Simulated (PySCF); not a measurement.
What B3LYP and PBE0 cost for C3H8S3Si

C3H8S3Si (SMILES CSC1CS[SiH2]S1) has 15 atoms, and is taken here as neutral and with spin multiplicity 1. An NMR calculation at the PBE0/pcSseg-1 level (187 basis functions) took 34 s in PySCF, on 1 thread of an Intel Xeon Platinum 8375C (Ice Lake). Every run below took under a minute.

Neighbour distances include: Si–S 2.14 Å, C–S 1.81 to 1.85 Å, C–C 1.51 Å, Si–H 1.45 Å. NMR calculations, run with PySCF 2.14.0 (with in-house routines). Settings: density fitting. Each run used 1 thread of an Intel Xeon Platinum 8375C (Ice Lake).

Method  Basis                     Mean C shielding (ppm)  Mean H shielding (ppm)  HOMO–LUMO gap (eV)  Wall time  Notes
B3LYP   6-31G* (130 functions)    152.3                   29.01                   5.84                18 s
HSE06   6-31G (95 functions)      161.0                   29.63                   5.52                29 s       also field gradients
PBE0    pcSseg-1 (187 functions)  145.2                   28.19                   6.28                34 s       also field gradients

No ratio to B3LYP/6-31G* is drawn for HSE06/6-31G or PBE0/pcSseg-1, since the runs differ in settings.

Each time is the wall time of a single run on a host shared with other jobs, which makes it rough. Results belong to these settings; their convergence is not shown here.
